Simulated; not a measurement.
Cu27Cl: results and run times by method

The system is a slab of composition Cu27Cl. A run at the r²SCAN+rVV10 level (28 atoms, 4×4×1 k mesh) finished in 79 s, on 8 threads of an AMD EPYC 9R45 (Zen 5).

Cell: 28 atoms, edges of 7.658, 7.658 and 20.668 Å, angles of 90°, 90° and 60°. Single points with forces, computed with an electronic-structure code. Settings: a 4×4×1 k mesh; no spin polarisation. Hardware for each run: 8 threads of an AMD EPYC 9R45 (Zen 5).

Method        Basis        Gap (eV)  Largest force (eV/Å)  Wall time
PBE-D3(BJ)    PAW, 420 eV  none      0.264                 22 s
PBEsol        PAW, 420 eV  none      0.414                 26 s
r²SCAN+rVV10  PAW, 500 eV  none      0.421                 79 s

No ratio to PBE-D3(BJ) is drawn for r²SCAN+rVV10, since the runs differ in settings.

The r²SCAN+rVV10 run was launched with:
    dft run input.yaml --threads 8 --pin off --max-ram 15360MiB --backend cpu --events-out ev --progress --plain --runs-dir out

Times are wall-clock times, each measured once on a shared host, where other jobs can slow it. The times of the program are those of a development build of December 2026. Results belong to these settings; their convergence is not shown here.
